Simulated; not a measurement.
# Ge2H2 at 4 levels of theory: results, times and hardware

Ge2H2 has 4 atoms, and is taken here with a charge of +1 and with spin multiplicity 2. A run at the CCSD(T)/def2-TZVPP level (124 basis functions) needed 26 s, on 4 threads of an Arm Neoverse V2, building on an earlier run.

Neighbour distances: Ge–Ge 2.36 Å, Ge–H 1.76 Å. Single points, run with an electronic-structure code. Settings: unrestricted. Each one ran with 4 threads of an Arm Neoverse V2.
- PBE-D4 (def2-TZVP, 108 functions; no search from other starts; started from an earlier run): 0.95 s; energy −4154.26027 hartree
- r²SCAN-D4 (def2-TZVP, 108 functions; no search from other starts; started from an earlier run): 2.4 s; energy −4154.85981 hartree
- PBE0-D4 (def2-TZVP, 108 functions): 1.5 s; energy −4154.35885 hartree
- CCSD(T) (def2-TZVPP, 124 functions; 18 frozen orbitals; no search from other starts; started from an earlier run): 26 s; energy −4152.07294 hartree, correlation energy −0.48054 hartree

No ratio to PBE-D4/def2-TZVP is drawn for r²SCAN-D4/def2-TZVP, PBE0-D4/def2-TZVP or CCSD(T)/def2-TZVPP, because of different settings or a start from an earlier run.

The CCSD(T)/def2-TZVPP run was launched with `dft run in.yaml --threads 4 --pin off --events-out ev --progress --plain --max-ram 3916MiB`.

Times are wall-clock times, each measured once on a host shared with other jobs, which makes it rough. The times of the program are those of a development build of December 2026. Unless noted, its times include a search for a lower state from other starts. The results hold for the settings shown, and need not be converged.
